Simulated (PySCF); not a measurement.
# The cost of calculations on C9H16Ge

C9H16Ge (SMILES C1=C[CH](C2CCCC2)[GeH2][CH2]1) has 26 atoms, and is taken here as neutral and with spin multiplicity 1. An NMR calculation at the PBE0/pcSseg-1 level (274 basis functions) needed 90 s in PySCF, on 1 thread of an Arm Neoverse V1.

Neighbour distances: Ge–C 1.97 to 1.98 Å, C–C 1.34 to 1.55 Å, Ge–H 1.54 Å, C–H 1.10 to 1.11 Å. NMR calculations, computed with PySCF 2.14.0 (with in-house routines). Settings: pcSseg-1 (274 functions); density fitting. Each one ran with 1 thread of an Arm Neoverse V1.
- B97-2: 90 s; mean C shielding 127.4 ppm, mean H shielding 28.97 ppm, HOMO–LUMO gap 7.20 eV
- PBE0 (also field gradients): 90 s; mean C shielding 127.4 ppm, mean H shielding 28.85 ppm, HOMO–LUMO gap 7.50 eV

No ratio is drawn from the two times, since the runs differ in settings.

Each time is the wall time of a single run on a shared host, where other jobs can slow it. The results hold for the settings shown, and need not be converged.
